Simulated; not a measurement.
# Timings for B2HF: PBE, CCSD(T) and more

B2HF has 4 atoms, and is taken here with a charge of +1 and with spin multiplicity 2. A run at the CCSD(T)/def2-QZVPP level (201 basis functions) took 16 s, on 4 threads of an Arm Neoverse V2. Every run below took under five minutes.

Neighbour distances: B–F 1.28 Å, B–B 1.52 Å, B–H 1.17 Å. Single points, computed with an electronic-structure code.

| Method | Basis | Energy (hartree) | Correlation energy (hartree) | Wall time | Hardware | Notes |
| --- | --- | --- | --- | --- | --- | --- |
| LDA | cc-pVDZ (47 functions) | −148.51687 | – | 2.1 s | 1 thread, Intel Xeon at 2.5 GHz | unrestricted |
| PBE | cc-pVDZ (47 functions) | −149.56265 | – | 2.5 s | 1 thread, Intel Xeon at 2.5 GHz | unrestricted |
| r²SCAN | cc-pVDZ (47 functions) | −149.66605 | – | 5.5 s | 1 thread, Intel Xeon at 2.5 GHz | unrestricted; also forces |
| HF | cc-pVDZ (47 functions) | −149.04103 | – | 1.3 s | 1 thread, Intel Xeon at 2.5 GHz | unrestricted |
| B3LYP | cc-pVDZ (47 functions) | −149.75198 | – | 2.4 s | 1 thread, Intel Xeon at 2.5 GHz | unrestricted |
| CAM-B3LYP | cc-pVDZ (47 functions) | −149.68291 | – | 3.8 s | 1 thread, Intel Xeon at 2.5 GHz | unrestricted |
| ωB97M-V | cc-pVDZ (47 functions) | −149.69787 | – | 8.0 s | 1 thread, Intel Xeon at 2.5 GHz | unrestricted; also forces |
| B2PLYP | cc-pVDZ (47 functions) | −149.61695 | – | 3.4 s | 1 thread, Intel Xeon at 2.5 GHz | 3 frozen orbitals; unrestricted |
| MP2 | 6-31G* (47 functions) | −149.31611 | −0.27775 | 2.0 s | 1 thread, Intel Xeon at 2.5 GHz | 3 frozen orbitals; unrestricted |
| RPA@PBE | cc-pVDZ (47 functions) | −149.51340 | −0.49780 | 7.0 s | 1 thread, Intel Xeon at 2.5 GHz | 3 frozen orbitals; unrestricted |
| SC-NEVPT2(9,9) | cc-pVDZ (47 functions) | −149.32346 | – | 39 s | 1 thread, Intel Xeon at 2.5 GHz | frozen core; restricted open-shell |
| CCSD(T) | cc-pVDZ (47 functions) | −149.36709 | −0.32605 | 13 s | 1 thread, Intel Xeon at 2.5 GHz | 3 frozen orbitals; unrestricted; also forces |
| CCSD(T) | def2-TZVPP (107 functions) | −149.51079 | −0.40972 | 11 s | 1 × NVIDIA H100 + 2 threads, AMD EPYC 7R13 (Zen 3) | 3 frozen orbitals; unrestricted |
| CCSD(T) | def2-QZVPP (201 functions) | −149.54865 | −0.44073 | 16 s | 4 threads, Arm Neoverse V2 | 3 frozen orbitals; unrestricted |
| CCSDT(Q) | cc-pVDZ (47 functions) | −149.36859 | −0.32756 | 2.3 min | 1 thread, Intel Xeon at 2.5 GHz | 3 frozen orbitals; unrestricted |

No ratio to PBE/cc-pVDZ is drawn for the higher levels, because of different hardware or settings or searches for a lower state. CCSDT(Q)/cc-pVDZ lies 1.50 millihartree below CCSD(T)/cc-pVDZ. A busy host probably lengthened the run of LDA/cc-pVDZ.

The CCSD(T)/def2-QZVPP run was launched with `dft run in.yaml --threads 4 --pin off --events-out ev --progress --plain --max-ram 9574MiB`.

Each time is the wall time of a single run on a host shared with other jobs, which makes it rough. Other jobs may have used the GPU too. The program was a development build of December 2026, and later builds may differ in speed. Unless noted, its times include a search for a lower state from other starts. The results hold for the settings shown, and need not be converged.
